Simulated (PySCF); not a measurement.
# The cost of calculations on C7H6FO

C7H6FO (SMILES COc1[c-]ccc(F)c1) has 15 atoms, and is taken here with a charge of −1 and with spin multiplicity 1. A run at the ωB97X-D3(BJ)/ma-def2-SVP level (192 basis functions) finished in 15 s in PySCF, on 1 thread of an Arm Neoverse V1. Every run below took under a minute.

Neighbour distances: C–F 1.37 Å, C–O 1.38 to 1.39 Å, C–C 1.38 to 1.41 Å, C–H 1.09 to 1.11 Å. Single points, run with PySCF 2.14.0 (with in-house routines). Settings: density fitting. Hardware for each run: 1 thread of an Arm Neoverse V1.

| Method | Basis | Energy (hartree) | HOMO–LUMO gap (eV) | Wall time | Notes |
| --- | --- | --- | --- | --- | --- |
| M06 | 6-31G (93 functions) | −444.96195 | 4.43 | 9.3 s |  |
| ωB97X-D3(BJ) | ma-def2-SVP (192 functions) | −445.30217 | 9.33 | 15 s | continuum solvent, acetonitrile |

No cost ratio is given, since the runs differ in settings. The highest filled level lies above zero in at least one run, where the extra charge is then held only by the finite basis.

Times are wall-clock times, each measured once on a host shared with other jobs, which makes it rough. Results belong to these settings; their convergence is not shown here.
